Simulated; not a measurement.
# CuH4O2 at 10 levels of theory: results, times and hardware

CuH4O2 has 7 atoms, and is taken here with a charge of +1 and with spin multiplicity 1. A run at the CCSD(T)/def2-TZVPP level (182 basis functions) needed 35 s, on 4 threads of an Arm Neoverse V1, building on an earlier run. Every run below took under a minute.

Neighbour distances: Cu–O 1.91 Å, O–H 0.96 Å. Single points, computed with an electronic-structure code. Settings: no search from other starts; started from an earlier run. Hardware for each run: 4 threads of an Arm Neoverse V1.

| Method | Basis | Energy (hartree) | Correlation energy (hartree) | HOMO–LUMO gap (eV) | Wall time | Notes |
| --- | --- | --- | --- | --- | --- | --- |
| PBE-D4 | def2-TZVP (131 functions) | −1792.84658 | – | 3.87 | 0.85 s |  |
| revPBE-D4 | def2-TZVP (131 functions) | −1793.10924 | – | 3.85 | 0.90 s |  |
| r²SCAN-D4 | def2-TZVP (131 functions) | −1793.16362 | – | 4.36 | 1.8 s |  |
| HF | def2-TZVP (131 functions) | −1790.89480 | – | 14.24 | 0.55 s |  |
| HSE06-D4 | def2-TZVP (131 functions) | −1792.83924 | – | 5.82 | 1.1 s |  |
| LC-ωPBE | def2-TZVP (131 functions) | −1792.96803 | – | 11.72 | 1.1 s |  |
| ωB97M-V | def2-TZVP (131 functions) | −1793.11144 | – | 10.90 | 3.5 s |  |
| MP2 | def2-TZVP (131 functions) | −1791.81507 | −0.92026 | – | 0.80 s | 11 frozen orbitals |
| RPA@PBE | def2-TZVP (131 functions) | −1792.10494 | −1.26746 | – | 1.7 s | 11 frozen orbitals |
| CCSD(T) | def2-TZVPP (182 functions) | −1791.88817 | −0.98675 | – | 35 s | 11 frozen orbitals |

No ratio to PBE-D4/def2-TZVP is drawn for the higher levels, because of different settings or a start from an earlier run.

The CCSD(T)/def2-TZVPP run was launched with `dft run in.yaml --threads 4 --pin off --events-out ev --progress --plain --max-ram 3916MiB`.

Each time is the wall time of a single run on a shared host, where other jobs can slow it. The times of the program are those of a development build of December 2026. The results hold for the settings shown, and need not be converged.
